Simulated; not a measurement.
# Timings for GeSiH5O2Cl: r²SCAN and PBE0

GeSiH5O2Cl (SMILES O[SiH](Cl)[O][GeH3]) has 10 atoms, and is taken here as neutral and with spin multiplicity 3, which need not be its ground state. A run at the PBE0/def2-SVPD level (175 basis functions) needed 40 s, on 2 threads of an AMD EPYC 7R43 (Zen 3). Every run below took under a minute.

Neighbour distances include: Ge–O 1.81 Å, Si–Cl 2.10 Å, Si–O 1.65 to 1.66 Å, Ge–H 1.55 Å. Single point, computed with an electronic-structure code. Settings: def2-SVPD (175 functions); unrestricted. PBE0 took 40 s on 2 threads of an AMD EPYC 7R43 (Zen 3). Result: energy −2978.77016 hartree.

Another geometry was used too. Neighbour distances include: Ge–O 1.74 Å, Si–Cl 1.99 Å, Si–O 1.62 Å, Ge–H 1.50 Å. Single point, run with an electronic-structure code. Settings: def2-SVP (121 functions); unrestricted; no search from other starts. r²SCAN-D4 took 7.2 s on 2 threads of an AMD EPYC 7R43 (Zen 3). Result: energy −2979.29608 hartree.

The PBE0/def2-SVPD run was launched with `dft run input.yaml --threads 2 --pin off --max-ram 4350MiB --events-out events.jsonl --progress --plain --runs-dir runs`.

Each time is the wall time of a single run on a host shared with other jobs, which makes it rough. The program was a development build of December 2026, and later builds may differ in speed. Unless noted, its times include a search for a lower state from other starts. Results belong to these settings; their convergence is not shown here.
